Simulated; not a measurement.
# Timings for InBH3O: r²SCAN and PBE0

InBH3O has 6 atoms, and is taken here with a charge of +1 and with spin multiplicity 3, which need not be its ground state. A run at the PBE0/def2-TZVPD level (160 basis functions) took 79 s, on 1 thread of an AMD EPYC (Zen 3). Every run below took under five minutes.

Neighbour distances: In–O 2.55 Å, B–O 1.37 Å, O–H 0.97 Å, B–H 1.20 to 1.21 Å. Single point, computed with an electronic-structure code. Settings: def2-TZVPD (160 functions); unrestricted; core potential. PBE0 took 79 s on 1 thread of an AMD EPYC (Zen 3). Result: energy −291.58436 hartree.

Another geometry was used too. Neighbour distances: In–O 2.52 Å, B–O 1.35 Å, O–H 0.96 Å, B–H 1.17 to 1.18 Å. Single point, run with an electronic-structure code. Settings: def2-SVP (69 functions); unrestricted; no search from other starts; core potential. r²SCAN-D4 took 14 s on 1 thread of an AMD EPYC (Zen 3). Result: energy −291.59380 hartree.

The PBE0/def2-TZVPD run was launched with `dft run input.yaml --threads 1 --pin off --max-ram 2610MiB --events-out events.jsonl --progress --plain --runs-dir runs`.

Each time is the wall time of a single run on a host shared with other jobs, which makes it rough. The program was a development build of December 2026, and later builds may differ in speed. Unless noted, its times include a search for a lower state from other starts. Results belong to these settings; their convergence is not shown here.
